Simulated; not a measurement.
# How long does MP2 take for C3H6B?

C3H6B has 10 atoms, and is taken here as neutral and with spin multiplicity 2. A run at the MP2/def2-SVP level (86 basis functions) finished in 2.6 s, on 1 thread of an Arm Neoverse V1.

Neighbour distances: C–C 1.35 Å, B–C 1.53 to 1.55 Å, C–H 1.10 Å, B–H 1.21 Å. Single points, computed with an electronic-structure code. Settings: def2-SVP (86 functions); unrestricted. Hardware for each run: 1 thread of an Arm Neoverse V1.

| Method | Energy (hartree) | Correlation energy (hartree) | Wall time | Notes |
| --- | --- | --- | --- | --- |
| PBE | −142.37512 | – | 3.6 s |  |
| r²SCAN | −142.49404 | – | 8.7 s |  |
| HF | −141.62122 | – | 3.3 s |  |
| B3LYP | −142.59998 | – | 4.5 s |  |
| MP2 | −142.07219 | −0.45097 | 2.6 s | 4 frozen orbitals |

No ratio to PBE is drawn for r²SCAN, B3LYP or MP2, because of searches for a lower state. ⟨S²⟩ of the unrestricted determinant reaches 0.90, against 0.75 for a pure spin state.

The MP2 run was launched with `dft run in.yaml --threads 1 --pin off --max-ram 3480MiB --events-out events.jsonl --progress --plain --runs-dir runs`.

Times are wall-clock times, each measured once on a host shared with other jobs, which makes it rough. The program was a development build of December 2026, and later builds may differ in speed. Unless noted, its times include a search for a lower state from other starts. Results belong to these settings; their convergence is not shown here.
